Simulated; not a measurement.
# CH2FGaO at 11 levels of theory: results, times and hardware

CH2FGaO (SMILES O=[CH][GaH][F]) has 6 atoms, and is taken here as neutral and with spin multiplicity 1. A run at the CCSD(T)/def2-TZVPP level (169 basis functions) needed 78 s, on 2 threads of an Arm Neoverse V1.

Neighbour distances include: Ga–F 1.76 Å, Ga–C 2.03 Å, C–O 1.20 Å, Ga–H 1.56 Å. Single points, computed with an electronic-structure code. Hardware for each run: 2 threads of an Arm Neoverse V1.

| Method | Basis | Energy (hartree) | Correlation energy (hartree) | HOMO–LUMO gap (eV) | Dipole (D) | Wall time | Notes |
| --- | --- | --- | --- | --- | --- | --- | --- |
| LDA | def2-TZVPP (169 functions) | −2134.76669 | – | 2.01 | – | 1.2 s |  |
| BLYP-D4 | def2-TZVPP (169 functions) | −2139.38307 | – | 2.16 | – | 2.3 s |  |
| B97M-V | def2-TZVPP (169 functions) | −2138.89955 | – | 2.65 | – | 11 s |  |
| r²SCAN-D4 | def2-TZVPP (169 functions) | −2139.21680 | – | 2.54 | 0.29 | 5.5 s | also forces |
| HSE06-D4 | def2-TZVPP (169 functions) | −2138.84237 | – | 3.70 | – | 3.3 s |  |
| PBE0-D4 | def2-TZVPP (169 functions) | −2138.85242 | – | 4.48 | – | 3.0 s |  |
| r²SCAN0-D4 | def2-TZVPP (169 functions) | −2139.15549 | – | 4.75 | – | 5.5 s |  |
| PBE-QIDH | def2-TZVPP (169 functions) | −2138.48191 | – | – | – | 5.5 s | 12 frozen orbitals |
| MP2 | def2-QZVPP (320 functions) | −2137.89186 | −1.15712 | – | – | 18 s | 12 frozen orbitals |
| RPA@PBE | def2-TZVPP (169 functions) | −2137.92784 | −1.31573 | – | – | 4.3 s | 12 frozen orbitals |
| CCSD(T) | def2-TZVPP (169 functions) | −2137.57974 | −0.89566 | – | – | 78 s | 12 frozen orbitals |

On like hardware and at like settings, PBE-QIDH/def2-TZVPP took about 4.6 times as long as LDA/def2-TZVPP, RPA@PBE/def2-TZVPP about 3.5 times and CCSD(T)/def2-TZVPP about 65 times. No ratio to LDA/def2-TZVPP is drawn for r²SCAN-D4/def2-TZVPP or MP2/def2-QZVPP, since the runs differ in settings.

The CCSD(T)/def2-TZVPP run was launched with `dft run in.yaml --threads 2 --pin off --events-out ev --progress --plain --max-ram 4352MiB`.

Times are wall-clock times, each measured once on a host shared with other jobs, which makes it rough. The times of the program are those of a development build of December 2026. Unless noted, its times include a search for a lower state from other starts. The results hold for the settings shown, and need not be converged.
